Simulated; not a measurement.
# C2H3BO at 11 levels of theory: results, times and hardware

C2H3BO (SMILES BC=C=O) has 7 atoms, and is taken here as neutral and with spin multiplicity 1. A run at the CCSD(T)/def2-TZVPP level (166 basis functions) took 21 s, on 2 threads of an Arm Neoverse V2. Every run below took under a minute.

Neighbour distances include: C–O 1.15 Å, C–C 1.33 Å, B–C 1.51 Å, C–H 1.08 Å. Single points, computed with an electronic-structure code. Each run used 2 threads of an Arm Neoverse V2.

| Method | Basis | Energy (hartree) | Correlation energy (hartree) | HOMO–LUMO gap (eV) | Dipole (D) | Wall time | Notes |
| --- | --- | --- | --- | --- | --- | --- | --- |
| BLYP-D4 | def2-TZVPP (166 functions) | −178.09274 | – | 4.55 | – | 1.1 s |  |
| revPBE-D4 | def2-TZVPP (166 functions) | −178.09651 | – | 4.60 | – | 1.1 s |  |
| B97M-V | def2-TZVPP (166 functions) | −178.12393 | – | 5.09 | – | 5.5 s |  |
| r²SCAN-D4 | def2-TZVPP (166 functions) | −178.03097 | – | 5.08 | 1.26 | 2.9 s | also forces |
| HSE06-D4 | def2-TZVPP (166 functions) | −177.90908 | – | 5.84 | – | 1.7 s |  |
| PBE0-D4 | def2-TZVPP (166 functions) | −177.91880 | – | 6.62 | – | 1.4 s |  |
| r²SCAN0-D4 | def2-TZVPP (166 functions) | −178.00464 | – | 6.96 | – | 2.5 s |  |
| B2PLYP | def2-TZVPP (166 functions) | −177.98914 | – | – | – | 2.5 s | 4 frozen orbitals |
| MP2 | def2-QZVPP (318 functions) | −177.75894 | −0.67461 | – | – | 8.0 s | 4 frozen orbitals |
| RPA@PBE | def2-TZVPP (166 functions) | −178.05310 | −1.02139 | – | – | 2.6 s | 4 frozen orbitals |
| CCSD(T) | def2-TZVPP (166 functions) | −177.75581 | −0.67931 | – | – | 21 s | 4 frozen orbitals |

At the same numerical settings on the same kind of machine, B2PLYP/def2-TZVPP took about 2.2 times as long as BLYP-D4/def2-TZVPP, RPA@PBE/def2-TZVPP about 2.3 times and CCSD(T)/def2-TZVPP about 18 times. No ratio to BLYP-D4/def2-TZVPP is drawn for r²SCAN-D4/def2-TZVPP or MP2/def2-QZVPP, since the runs differ in settings.

The CCSD(T)/def2-TZVPP run was launched with `dft run in.yaml --threads 2 --pin off --events-out ev --progress --plain --max-ram 4352MiB`.

Each time is the wall time of a single run on a host shared with other jobs, which makes it rough. The program was a development build of December 2026, and later builds may differ in speed. Unless noted, its times include a search for a lower state from other starts. Results belong to these settings; their convergence is not shown here.
